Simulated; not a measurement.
# TiSi: results and run times by method

TiSi has 2 atoms, and is taken here as neutral and with spin multiplicity 5, which need not be its ground state. A run at the CCSDTQ/def2-SVP level (49 basis functions) needed 73 s, on one NVIDIA H100 GPU and 2 threads of an AMD EPYC 7R13 (Zen 3).

Neighbour distances: Ti–Si 2.46 Å. Single points, run with an electronic-structure code.

| Method | Basis | Energy (hartree) | Correlation energy (hartree) | Wall time | Hardware | Notes |
| --- | --- | --- | --- | --- | --- | --- |
| BLYP | def2-SVP (49 functions) | −1138.62558 | – | 10 s | 1 thread, AMD EPYC 7R13 (Zen 3) | unrestricted |
| PBE | def2-SVP (49 functions) | −1138.22481 | – | 10 s | 1 thread, AMD EPYC 7R13 (Zen 3) | unrestricted |
| r²SCAN | def2-SVP (49 functions) | −1138.53490 | – | 31 s | 1 thread, AMD EPYC 7R13 (Zen 3) | unrestricted |
| HF | def2-SVP (49 functions) | −1137.06796 | – | 8.0 s | 1 thread, AMD EPYC 7R13 (Zen 3) | unrestricted |
| B3LYP | def2-SVP (49 functions) | −1138.62461 | – | 2.6 s | 1 thread, AMD EPYC 7R13 (Zen 3) | unrestricted |
| PBE0 | def2-SVP (49 functions) | −1138.26761 | – | 3.6 s | 1 thread, AMD EPYC 7R13 (Zen 3) | unrestricted |
| ωB97M-V | def2-SVP (49 functions) | −1138.50599 | – | 13 s | 1 thread, AMD EPYC 7R13 (Zen 3) | unrestricted |
| B2PLYP | def2-SVP (49 functions) | −1138.20058 | – | 8.0 s | 1 thread, AMD EPYC 7R13 (Zen 3) | 14 frozen orbitals; unrestricted |
| RPA@PBE | def2-SVP (49 functions) | −1137.28343 | −0.30052 | 11 s | 1 thread, AMD EPYC 7R13 (Zen 3) | 14 frozen orbitals; unrestricted |
| CCSD(T) | def2-SVP (49 functions) | −1137.19306 | −0.15039 | 35 s | 1 thread, AMD EPYC 7R13 (Zen 3) | 14 frozen orbitals; restricted open-shell |
| CCSD(T) | def2-TZVPP (106 functions) | −1137.43958 | −0.18598 | 39 s | 1 × NVIDIA H100 + 2 threads, AMD EPYC 7R13 (Zen 3) | 14 frozen orbitals; restricted open-shell; also forces |
| CCSDT(Q) | def2-SVP (49 functions) | −1137.19801 | −0.15533 | 57 s | 1 thread, AMD EPYC 7R13 (Zen 3) | 14 frozen orbitals; restricted open-shell |
| CCSDTQ | def2-SVP (49 functions) | −1137.19773 | −0.15505 | 73 s | 1 × NVIDIA H100 + 2 threads, AMD EPYC 7R13 (Zen 3) | 14 frozen orbitals; restricted open-shell |

No ratio to PBE/def2-SVP is drawn for the higher levels, because of different hardware or settings or searches for a lower state. ⟨S²⟩ of the unrestricted determinant reaches 6.73, against 6.00 for a pure spin state. CCSDTQ/def2-SVP lies 4.67 millihartree below CCSD(T)/def2-SVP. The T1 diagnostic reaches 0.085, so coupled cluster is less dependable here than usual.

The CCSDTQ/def2-SVP run was launched with `dft run in.yaml --threads 2 --pin off --events-out ev --progress --plain --max-ram 24576MiB --backend cuda --devices 0, --max-vram 18GiB`.

Times are wall-clock times, each measured once on a shared host, where other jobs can slow it. Other jobs may have used the GPU too. The program was a development build of December 2026, and later builds may differ in speed. Unless noted, its times include a search for a lower state from other starts. The results hold for the settings shown, and need not be converged.
